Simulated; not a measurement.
# The cost of calculations on C5H9ClF2

C5H9ClF2 (SMILES CCCCC(F)(F)Cl) has 17 atoms, and is taken here as neutral and with spin multiplicity 1. A run at the CCSD(T)/def2-SVP level (161 basis functions) took 69 s, on 4 threads of an Arm Neoverse V2. Every run below took under five minutes.

Neighbour distances: C–Cl 1.81 Å, C–F 1.35 Å, C–C 1.51 to 1.53 Å, C–H 1.10 to 1.11 Å. Single points, run with an electronic-structure code. Each one ran with 4 threads of an Arm Neoverse V2.
- MP2 (def2-TZVPP, 385 functions; 12 frozen orbitals): 13 s; energy −854.68857 hartree, correlation energy −1.54802 hartree
- CCSD(T) (def2-SVP, 161 functions; 12 frozen orbitals): 69 s; energy −853.83865 hartree, correlation energy −1.31891 hartree

No cost ratio is given, since the runs differ in settings.

Another geometry was used too. Neighbour distances: C–Cl 1.79 Å, C–F 1.35 Å, C–C 1.51 to 1.53 Å, C–H 1.09 Å. Single point, run with an electronic-structure code. Settings: def2-SVP (161 functions); no search from other starts. r²SCAN-D4 took 2.4 s on 4 threads of an Arm Neoverse V2. Result: energy −855.17823 hartree.

The CCSD(T)/def2-SVP run was launched with `dft run input.yaml --threads 4 --pin off --max-ram 7830MiB --events-out events.jsonl --progress --plain --runs-dir runs`.

Times are wall-clock times, each measured once on a shared host, where other jobs can slow it. The program was a development build of December 2026, and later builds may differ in speed. Unless noted, its times include a search for a lower state from other starts. The results hold for the settings shown, and need not be converged.
